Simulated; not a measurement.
# How long does r²SCAN take for C2HPSi?

C2HPSi (SMILES C1=C2[Si]#P12) has 5 atoms, and is taken here as neutral and with spin multiplicity 1. A run at the r²SCAN-D4/def2-SVP level (69 basis functions) finished in 0.92 s, on 1 thread of an Intel Xeon 6975P-C (Granite Rapids).

Neighbour distances include: Si–P 2.22 Å, C–P 1.78 to 2.18 Å, Si–C 1.91 Å, C–C 1.34 Å. Single points, run with an electronic-structure code. Each run used 1 thread of an Intel Xeon 6975P-C (Granite Rapids).
- r²SCAN-D4 (def2-SVP, 69 functions; no search from other starts): 0.92 s; energy −707.15608 hartree, HOMO–LUMO gap 1.72 eV
- HF (STO-3G, 29 functions): 0.14 s; energy −697.69862 hartree

No ratio is drawn from the two times, since the runs differ in settings.

The r²SCAN-D4/def2-SVP run was launched with `dft run input.yaml --threads 1 --pin off --max-ram 2610MiB --events-out events.jsonl --progress --plain --runs-dir runs`.

Each time is the wall time of a single run on a host shared with other jobs, which makes it rough. The program was a development build of December 2026, and later builds may differ in speed. Unless noted, its times include a search for a lower state from other starts. The results hold for the settings shown, and need not be converged.
